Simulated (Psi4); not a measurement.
# CrH4 at 2 levels of theory: results, times and hardware

CrH4 has 5 atoms, and is taken here with a charge of −1 and with spin multiplicity 2. A run at the B3LYP/aug-cc-pVDZ level (95 basis functions) needed 4.4 min in Psi4, on 1 thread of an Intel Xeon 6975P-C (Granite Rapids). Every run below took under five minutes.

Neighbour distances: Cr–H 1.55 Å. Single points with forces, computed with Psi4 1.11. Settings: aug-cc-pVDZ (95 functions); unrestricted. Each run used 1 thread of an Intel Xeon 6975P-C (Granite Rapids).
- B3LYP: 4.4 min; energy −1046.79928 hartree
- BHLYP: 4.0 min; energy −1046.69435 hartree

No ratio is drawn from the two times, since the runs differ in settings. The highest filled level lies above zero in at least one run, where the extra charge is then held only by the finite basis.

The B3LYP run was launched with `psi4 input.inp input.out -n 1`.

Times are wall-clock times, each measured once on a shared host, where other jobs can slow it. Results belong to these settings; their convergence is not shown here.
